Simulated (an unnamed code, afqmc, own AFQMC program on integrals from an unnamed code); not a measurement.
# How long does CCSDT(Q) take for CHN?

CHN has 3 atoms, and is taken here with a charge of +1 and with spin multiplicity 4, which need not be its ground state. A run at the CCSDT(Q)/cc-pVTZ level (74 basis functions) finished in 6.0 s in the unnamed code, on one NVIDIA H100 GPU and 2 threads of an AMD EPYC 7R13 (Zen 3).

Neighbour distances: C–N 1.28 Å, C–H 1.11 Å. Single points, computed with the unnamed code. Settings: unrestricted.

| Method | Basis | Energy (hartree) | Correlation energy (hartree) | Wall time | Hardware | Notes |
| --- | --- | --- | --- | --- | --- | --- |
| PBE | cc-pVTZ (74 functions) | −92.69188 | – | 3.3 s | 1 thread, AMD EPYC 7R13 (Zen 3) |  |
| r²SCAN | cc-pVTZ (74 functions) | −92.76191 | – | 2.7 s | 1 thread, AMD EPYC 7R13 (Zen 3) |  |
| HF | cc-pVTZ (74 functions) | −92.37488 | – | 0.70 s | 1 thread, AMD EPYC 7R13 (Zen 3) |  |
| B3LYP | cc-pVTZ (74 functions) | −92.81291 | – | 1.6 s | 1 thread, AMD EPYC 7R13 (Zen 3) |  |
| PBE0 | cc-pVTZ (74 functions) | −92.70302 | – | 1.5 s | 1 thread, AMD EPYC 7R13 (Zen 3) |  |
| ωB97M-V | cc-pVTZ (74 functions) | −92.78243 | – | 4.9 s | 1 thread, AMD EPYC 7R13 (Zen 3) |  |
| B2PLYP | cc-pVTZ (74 functions) | −92.73772 | – | 1.5 s | 1 thread, AMD EPYC 7R13 (Zen 3) | 2 frozen orbitals |
| RPA@PBE | cc-pVTZ (74 functions) | −92.77669 | −0.42441 | 3.9 s | 1 thread, AMD EPYC 7R13 (Zen 3) | 2 frozen orbitals |
| CCSD(T) | cc-pVTZ (74 functions) | −92.62493 | −0.25005 | 4.1 s | 1 thread, AMD EPYC 7R13 (Zen 3) | 2 frozen orbitals |
| CCSD(T) | def2-QZVPP (144 functions) | −92.64602 | −0.26407 | 21 s | 1 × NVIDIA H100 + 1 thread, AMD EPYC 7R13 (Zen 3) | 2 frozen orbitals |
| CCSDT(Q) | cc-pVTZ (74 functions) | −92.62656 | −0.25168 | 6.0 s | 1 × NVIDIA H100 + 2 threads, AMD EPYC 7R13 (Zen 3) | 2 frozen orbitals |
| CCSDTQ | cc-pVDZ (33 functions) | −92.55515 | −0.20340 | 70 s | 1 × NVIDIA H100 + 1 thread, AMD EPYC 7R13 (Zen 3) | 2 frozen orbitals |

No ratio to PBE/cc-pVTZ is drawn for the higher levels, because of different hardware or settings or searches for a lower state. CCSDT(Q)/cc-pVTZ lies 1.63 millihartree below CCSD(T)/cc-pVTZ.

The geometry is the same as above. Single point, computed with afqmc (an in-house AFQMC program). Settings: cc-pVDZ (33 functions); unrestricted; 9 correlated electrons; integrals made beforehand. AFQMC/CISD (phaseless, with the CISD trial state; statistical error 0.09 millihartree) result: energy −92.55450 hartree.

The CCSDT(Q)/cc-pVTZ run was launched with `dft run in.yaml --threads 2 --pin off --events-out ev --progress --plain --max-ram 16896MiB --backend cuda --devices 0, --max-vram 18GiB`.

Each time is the wall time of a single run on a host shared with other jobs, which makes it rough. Other jobs may have used the GPU too. The times of the unnamed code are those of a development build of December 2026. Unless noted, its times include a search for a lower state from other starts. Results belong to these settings; their convergence is not shown here.
